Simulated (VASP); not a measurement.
# IrSe: results and run times by method

The system is a crystal of composition IrSe. A run at the r²SCAN level (4 atoms, 9×9×4 k mesh) finished in 16 min in VASP, with 1 MPI rank on an Intel Xeon.

Cell: 4 atoms, space group C2/m, edges of 3.736, 3.736 and 10.088 Å, angles of 86.4°, 86.4° and 87.2°, 35.03 Å³ per atom. Single points with forces and stress, run with VASP 6.6.1. Settings: no spin polarisation. Each run used 1 MPI rank on an Intel Xeon.

| Method | Basis | k mesh | Gap (eV) | Pressure (GPa) | Largest force (eV/Å) | Wall time | Notes |
| --- | --- | --- | --- | --- | --- | --- | --- |
| LDA | PAW (Ir, Se), 500 eV | 5×5×2 | none | −9.8 | 2.566 | 46 s |  |
| r²SCAN | PAW (Ir, Se), 550 eV | 9×9×4 | none | −7.3 | 2.280 | 16 min | also fields on a grid |

No ratio is drawn from the two times, since the runs differ in settings. The forces show that the atoms are well away from equilibrium. The time of r²SCAN includes a first step with PBE, which took 3.6 min.

Each step of the r²SCAN run was launched with `mpirun -np 1 vasp_std > vasp.out`.

Times are wall-clock times, each measured once on a host shared with other jobs, which makes it rough. Results belong to these settings; their convergence is not shown here.
